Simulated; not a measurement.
# CH3InSe: results and run times by method

CH3InSe (SMILES [CH3][In+][Se-]) has 6 atoms, and is taken here as neutral and with spin multiplicity 3, which need not be its ground state. A run at the r²SCAN-D4/def2-SVP level (87 basis functions) took 9.0 s, on 1 thread of an Arm Neoverse V2. Every run below took under ten seconds.

Neighbour distances: In–Se 2.74 Å, In–C 2.40 Å, C–H 1.09 Å. Single points, run with an electronic-structure code. Settings: unrestricted. Each run used 1 thread of an Arm Neoverse V2.

| Method | Basis | Energy (hartree) | Wall time | Notes |
| --- | --- | --- | --- | --- |
| r²SCAN-D4 | def2-SVP (87 functions) | −2631.28544 | 9.0 s | no search from other starts; core potential |
| HF | STO-3G (53 functions) | −8095.56959 | 5.1 s |  |

No cost ratio is given, since the runs differ in settings.

The r²SCAN-D4/def2-SVP run was launched with `dft run input.yaml --threads 1 --pin off --max-ram 2610MiB --events-out events.jsonl --progress --plain --runs-dir runs`.

Each time is the wall time of a single run on a host shared with other jobs, which makes it rough. The program was a development build of December 2026, and later builds may differ in speed. Unless noted, its times include a search for a lower state from other starts. Results belong to these settings; their convergence is not shown here.
